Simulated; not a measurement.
BeIn32P32 at 2 levels of theory: results, times and hardware

The system is a supercell of composition BeIn32P32. A run at the HSE06 level (65 atoms, 1×1×1 shifted k mesh) needed 27 s, on one NVIDIA GB200 GPU and 8 threads of an Arm Neoverse V2. Every run below took under a minute.

Cell: 65 atoms, edges of 11.756 Å, angles of 90°, 25.00 Å³ per atom. Single point with forces, populations and analysis of states, computed with an electronic-structure code. Settings: plane waves to 420 eV with PAW; a 1×1×1 shifted k mesh; no spin polarisation; symmetry off. HSE06 took 27 s on one NVIDIA GB200 GPU and 8 threads of an Arm Neoverse V2. Result: gap 1.26 eV, largest force 0.215 eV/Å.

Starting cell: 65 atoms, edges of 11.756 Å, angles of 90°, 25.00 Å³ per atom. Its atoms' positions may differ from those above. Relaxation of the atoms, computed with an electronic-structure code. Further output: populations. Settings: plane waves to 420 eV with PAW; a 1×1×1 shifted k mesh; no spin polarisation; symmetry off. PBEsol took 8.6 s on one NVIDIA GB200 GPU and 8 threads of an Arm Neoverse V2. Result: gap 0.70 eV.

The HSE06 run was launched with:
    dft run in.yaml --threads 8 --pin off --max-ram 118750MiB --runs-dir r --events-out ev --progress --plain --backend cuda --devices 0, --max-vram 170GiB

Times are wall-clock times, each measured once on a shared host, where other jobs can slow it. Other jobs may have used the GPU too. The times of the program are those of a development build of December 2026. Gaps lie between the cell's highest filled and lowest empty level on the k mesh. The results hold for the settings shown, and need not be converged.
